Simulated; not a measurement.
# C2H11SbSi2: results and run times by method

C2H11SbSi2 (SMILES C[CH]([SbH2])[SiH2][SiH3]) has 16 atoms, and is taken here as neutral and with spin multiplicity 1. A geometry optimisation at the PBE0/def2-SVP level (145 basis functions) needed 61 s, on 2 threads of an Arm Neoverse V2. Every run below took under five minutes.

Neighbour distances at the start include: C–Sb 2.16 Å, Si–Si 2.26 Å, Si–C 1.88 Å, C–C 1.50 Å. Geometry optimisations, run with an electronic-structure code. Settings: def2-SVP (145 functions); core potential. Each one ran with 2 threads of an Arm Neoverse V2.

| Method | Energy (hartree) | Dipole (D) | Wall time |
| --- | --- | --- | --- |
| HF | −898.98652 | 0.72 | 24 s |
| PBE0 | −901.44929 | 0.76 | 61 s |

No cost ratio is given, because of possibly different numbers of steps.

The PBE0 run was launched with `dft run input.yaml --threads 2 --pin off --max-ram 3072MiB --backend cpu --events-out ev --progress --plain --runs-dir out`.

Each time is the wall time of a single run on a host shared with other jobs, which makes it rough. The program was a development build of December 2026, and later builds may differ in speed. Unless noted, its times include a search for a lower state from other starts. The results hold for the settings shown, and need not be converged.
